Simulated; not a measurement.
# C4H5F3Ge at 3 levels of theory: results, times and hardware

C4H5F3Ge (SMILES C#C[CH]([GeH3])C(F)(F)F) has 13 atoms, and is taken here as neutral and with spin multiplicity 1. A run at the CCSD(T)/def2-SVP level (155 basis functions) took 2.6 min, on 2 threads of an Arm Neoverse V1.

Neighbour distances include: Ge–C 2.00 Å, C–F 1.34 to 1.35 Å, C–C 1.22 to 1.52 Å, Ge–H 1.53 Å. Single points, run with an electronic-structure code. Hardware for each run: 2 threads of an Arm Neoverse V1.

| Method | Basis | Energy (hartree) | Correlation energy (hartree) | Wall time | Notes |
| --- | --- | --- | --- | --- | --- |
| MP2 | def2-TZVPP (335 functions) | −2529.82665 | −1.63119 | 26 s | 16 frozen orbitals |
| CCSD(T) | def2-SVP (155 functions) | −2528.76260 | −1.37683 | 2.6 min | 16 frozen orbitals |

No ratio is drawn from the two times, since the runs differ in settings.

Another geometry was used too. Neighbour distances include: Ge–C 2.00 Å, C–F 1.34 to 1.35 Å, C–C 1.20 to 1.50 Å, Ge–H 1.49 Å. Single point, run with an electronic-structure code. Settings: def2-SVP (155 functions); no search from other starts. r²SCAN-D4 took 5.7 s on 2 threads of an Arm Neoverse V1. Result: energy −2531.06722 hartree, HOMO–LUMO gap 6.60 eV.

The CCSD(T)/def2-SVP run was launched with `dft run input.yaml --threads 2 --pin off --max-ram 5220MiB --events-out events.jsonl --progress --plain --runs-dir runs`.

Times are wall-clock times, each measured once on a shared host, where other jobs can slow it. The times of the program are those of a development build of December 2026. Unless noted, its times include a search for a lower state from other starts. The results hold for the settings shown, and need not be converged.
